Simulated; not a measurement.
# MgAlH2F: results and run times by method

MgAlH2F has 5 atoms, and is taken here as neutral and with spin multiplicity 1. A run at the CCSD(T)/def2-TZVPP level (133 basis functions) needed 15 s, on 2 threads of an Arm Neoverse V1. Every run below took under a minute.

Neighbour distances: Mg–Al 2.54 Å, Mg–F 1.75 Å, Al–H 1.59 to 1.81 Å, Mg–H 1.97 Å. Single points, run with an electronic-structure code. Settings: def2-TZVPP (133 functions). Each one ran with 2 threads of an Arm Neoverse V1.

| Method | Energy (hartree) | Correlation energy (hartree) | HOMO–LUMO gap (eV) | Wall time | Notes |
| --- | --- | --- | --- | --- | --- |
| PBE-D4 | −543.26305 | – | – | 1.1 s |  |
| r²SCAN-D4 | −543.52337 | – | – | 2.6 s |  |
| B3LYP-D4 | −543.67363 | – | – | 1.5 s |  |
| PBE0-D4 | −543.30313 | – | 3.47 | 1.3 s |  |
| ωB97M-V | −543.56023 | – | – | 6.5 s |  |
| CCSD(T) | −542.77394 | −0.57615 | – | 15 s | 7 frozen orbitals |

On like hardware and at like settings, r²SCAN-D4 took about 2.3 times as long as PBE-D4, ωB97M-V about 5.7 times and CCSD(T) about 13 times.

The CCSD(T) run was launched with `dft run in.yaml --threads 2 --pin off --events-out ev --progress --plain --max-ram 4352MiB`.

Each time is the wall time of a single run on a host shared with other jobs, which makes it rough. The program was a development build of December 2026, and later builds may differ in speed. Unless noted, its times include a search for a lower state from other starts. Results belong to these settings; their convergence is not shown here.
